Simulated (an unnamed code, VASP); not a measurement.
The cost of calculations on Cs2NaAlF6

The system is a crystal of composition Cs2NaAlF6. A run at the r²SCAN level (10 atoms, 4×4×4 k mesh) needed 5.4 min in VASP, with 1 MPI rank on an Intel Xeon.

Cell: 10 atoms, space group Fm-3m, edges of 6.187 Å, angles of 60°, 16.75 Å³ per atom. Single points with forces, stress and fields on a grid, run with VASP 6.6.1. Settings: a 4×4×4 k mesh; no spin polarisation.

Method  Basis                              Gap (eV)  Pressure (GPa)  Largest force (eV/Å)  Wall time  Hardware
LDA     PAW (Al, Cs_sv, F, Na_pv), 520 eV  6.37      −5.9            0.336                 98 s       1 MPI rank, Intel Xeon 6975P-C (Granite Rapids)
PBEsol  PAW (Al, Cs_sv, F, Na_pv), 520 eV  6.56      −2.7            0.160                 45 s       1 MPI rank, Intel Xeon 6975P-C (Granite Rapids)
r²SCAN  PAW (Al, Cs_sv, F, Na_pv), 660 eV  7.64      −3.1            0.290                 5.4 min    1 MPI rank, Intel Xeon

No ratio to LDA is drawn for r²SCAN, since the runs differ in hardware and settings. The time of r²SCAN includes a first step with PBE, which took 88 s.

The starting cell is the same as above. Relaxation of cell and atoms, run with the unnamed code. Settings: plane waves to 500 eV with PAW; a 6×6×6 k mesh; no spin polarisation; r²SCAN. Result: relaxed volume 15.88 Å³/atom, gap 8.01 eV.

Each step of the r²SCAN (VASP) run was launched with:
    mpirun -np 1 vasp_std > vasp.out

Each time is the wall time of a single run on a shared host, where other jobs can slow it. Gaps are read on the k mesh, which can miss the band edges. The results hold for the settings shown, and need not be converged.
